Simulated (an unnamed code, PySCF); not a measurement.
Timings for C3H3NS: SVWN5 and more

C3H3NS (SMILES N#CCC=S) has 8 atoms, and is taken here as neutral and with spin multiplicity 1.

Neighbour distances: C–S 1.61 Å, C–N 1.14 Å, C–C 1.44 to 1.50 Å, C–H 1.09 to 1.10 Å. Single points, run with PySCF 2.14.0. Each one ran with 1 thread of an Intel Xeon at 2.7 GHz.

Method  Basis                      Energy (hartree)  Correlation energy (hartree)  HOMO–LUMO gap (eV)  Dipole (D)  Wall time  Notes
SVWN5   pcseg-2 (196 functions)    −566.22639        –                             1.97                2.23        3.1 min    also forces
r²SCAN  cc-pVDZ (89 functions)     −568.90160        –                             2.39                1.94        51 s       also forces
HF      def2-SVP (89 functions)    −567.03320        –                             10.98               1.94        8.1 s      also forces
B3LYP   def2-TZVP (179 functions)  −569.11467        –                             3.78                2.15        2.3 min    also forces
PBE0    def2-SVP (89 functions)    −568.41937        –                             4.24                2.02        41 s       also forces
B2PLYP  3-21G (55 functions)       −565.71169        –                             –                   –           14 s       9 frozen orbitals
MP2     def2-TZVP (179 functions)  −568.18174        −0.81560                      –                   –           3.3 min    9 frozen orbitals; also forces

On like hardware and at like settings, MP2/def2-TZVP took about 1.4 times as long as B3LYP/def2-TZVP. No ratio to B3LYP/def2-TZVP is drawn for B2PLYP/3-21G, since the runs differ in settings.

Another geometry was used too. Neighbour distances: C–S 1.61 Å, C–N 1.16 Å, C–C 1.46 to 1.51 Å, C–H 1.10 to 1.11 Å. Single points, computed with the unnamed code. Each run used 2 threads of an Intel Xeon at 2.7 GHz.

Method   Basis                       Energy (hartree)  Correlation energy (hartree)  Notes
MP2      def2-TZVPP (208 functions)  −568.19626        −0.82999                      9 frozen orbitals
CCSD(T)  def2-SVP (89 functions)     −567.77182        −0.73871                      9 frozen orbitals

The CCSD(T)/def2-SVP run was launched with:
    dft run input.yaml --threads 2 --pin off --max-ram 4350MiB --events-out events.jsonl --progress --plain --runs-dir runs

Each time is the wall time of a single run on a host shared with other jobs, which makes it rough. The unnamed code was a development build of December 2026. The results hold for the settings shown, and need not be converged.
